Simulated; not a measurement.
# LaTe2Se: results and run times by method

The system is a crystal of composition LaTe2Se. A relaxation of cell and atoms at the r²SCAN level (8 atoms, 4×4×4 k mesh) took 5.6 min, on 1 thread of an Intel Xeon Platinum 8259CL (Cascade Lake).

Starting cell: 8 atoms, space group Cmcm, edges of 4.309, 12.834 and 4.311 Å, angles of 90°, 90° and 80.3°, 29.38 Å³ per atom. Relaxation of cell and atoms, run with an electronic-structure code. Settings: plane waves to 500 eV with PAW; a 4×4×4 k mesh; no spin polarisation. r²SCAN took 5.6 min on 1 thread of an Intel Xeon Platinum 8259CL (Cascade Lake). Result: relaxed volume 30.99 Å³/atom.

Starting cell: 8 atoms, space group Cmcm, edges of 13.256, 13.256 and 4.337 Å, angles of 90°, 90° and 161.2°, 30.74 Å³ per atom. Relaxation of cell and atoms, computed with an electronic-structure code. Settings: plane waves to 420 eV with PAW; a 6×6×6 k mesh; no spin polarisation. PBE took 6.7 min on 1 thread of an Intel Xeon Platinum 8488C (Sapphire Rapids). Result: relaxed volume 31.51 Å³/atom, no gap.

The r²SCAN run was launched with `dft run input.yaml --threads 1 --pin off --max-ram 2560MiB --backend cpu --events-out ev --progress --plain --runs-dir out`.

Times are wall-clock times, each measured once on a shared host, where other jobs can slow it. The times of the program are those of a development build of December 2026. Results belong to these settings; their convergence is not shown here.
